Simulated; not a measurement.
What PBE and CCSD(T) cost for CH5BClIn

CH5BClIn has 9 atoms, and is taken here with a charge of +1 and with spin multiplicity 2. A run at the CCSD(T)/def2-TZVPP level (224 basis functions) finished in 11 s, on one NVIDIA H100 GPU and 2 threads of an AMD EPYC 7R13 (Zen 3).

Neighbour distances include: In–B 2.26 Å, B–Cl 1.77 Å, B–C 1.55 Å, In–H 1.73 Å. Single points, computed with an electronic-structure code. Settings: unrestricted; core potential.

Method     Basis                       Energy (hartree)  Correlation energy (hartree)  Wall time  Hardware                                            Notes
PBE-D4     def2-TZVPP (224 functions)  −715.73844        –                             6.0 s      2 threads, AMD EPYC 7R13 (Zen 3)
r²SCAN-D4  def2-TZVPP (224 functions)  −716.01934        –                             12 s       2 threads, AMD EPYC 7R13 (Zen 3)
B3LYP-D4   def2-TZVPP (224 functions)  −716.11783        –                             11 s       2 threads, AMD EPYC 7R13 (Zen 3)
PBE0-D4    def2-TZVPP (224 functions)  −715.78202        –                             11 s       2 threads, AMD EPYC 7R13 (Zen 3)
ωB97M-V    def2-TZVPP (224 functions)  −715.88990        –                             32 s       2 threads, AMD EPYC 7R13 (Zen 3)
B2PLYP     def2-TZVPP (224 functions)  −715.59932        –                             23 s       2 threads, AMD EPYC 7R13 (Zen 3)                    11 frozen orbitals
MP2        def2-QZVPP (416 functions)  −714.87770        −0.95343                      14 s       1 × NVIDIA H100 + 2 threads, AMD EPYC 7R13 (Zen 3)  11 frozen orbitals
CCSD(T)    def2-TZVPP (224 functions)  −714.71270        −0.80562                      11 s       1 × NVIDIA H100 + 2 threads, AMD EPYC 7R13 (Zen 3)  11 frozen orbitals

No ratio to PBE-D4/def2-TZVPP is drawn for the higher levels, because of different hardware or settings or searches for a lower state.

The CCSD(T)/def2-TZVPP run was launched with:
    dft run in.yaml --threads 2 --pin off --events-out ev --progress --plain --max-ram 20480MiB --backend cuda --devices 0, --max-vram 18GiB

Times are wall-clock times, each measured once on a host shared with other jobs, which makes it rough. Other jobs may have used the GPU too. The times of the program are those of a development build of December 2026. Unless noted, its times include a search for a lower state from other starts. Results belong to these settings; their convergence is not shown here.
